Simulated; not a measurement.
# What HF and r²SCAN cost for CH8GaSbSi

CH8GaSbSi (SMILES [CH3][SbH+]([SiH])[GaH3-]) has 12 atoms, and is taken here as neutral and with spin multiplicity 1. A run at the r²SCAN-D4/def2-SVP level (130 basis functions) took 2.8 s, on 2 threads of an Intel Xeon Platinum 8259CL (Cascade Lake). Every run below took under ten seconds.

Neighbour distances include: Ga–Sb 2.82 Å, Si–Sb 2.58 Å, C–Sb 2.14 Å, Sb–H 1.71 Å. Single points, run with an electronic-structure code. Hardware for each run: 2 threads of an Intel Xeon Platinum 8259CL (Cascade Lake).

| Method | Basis | Energy (hartree) | Wall time | Notes |
| --- | --- | --- | --- | --- |
| r²SCAN-D4 | def2-SVP (130 functions) | −2497.06631 | 2.8 s | no search from other starts; core potential |
| HF | STO-3G (67 functions) | −8479.83256 | 1.3 s |  |

No cost ratio is given, since the runs differ in settings.

The r²SCAN-D4/def2-SVP run was launched with `dft run input.yaml --threads 2 --pin off --max-ram 4350MiB --events-out events.jsonl --progress --plain --runs-dir runs`.

Each time is the wall time of a single run on a host shared with other jobs, which makes it rough. The program was a development build of December 2026, and later builds may differ in speed. Unless noted, its times include a search for a lower state from other starts. The results hold for the settings shown, and need not be converged.
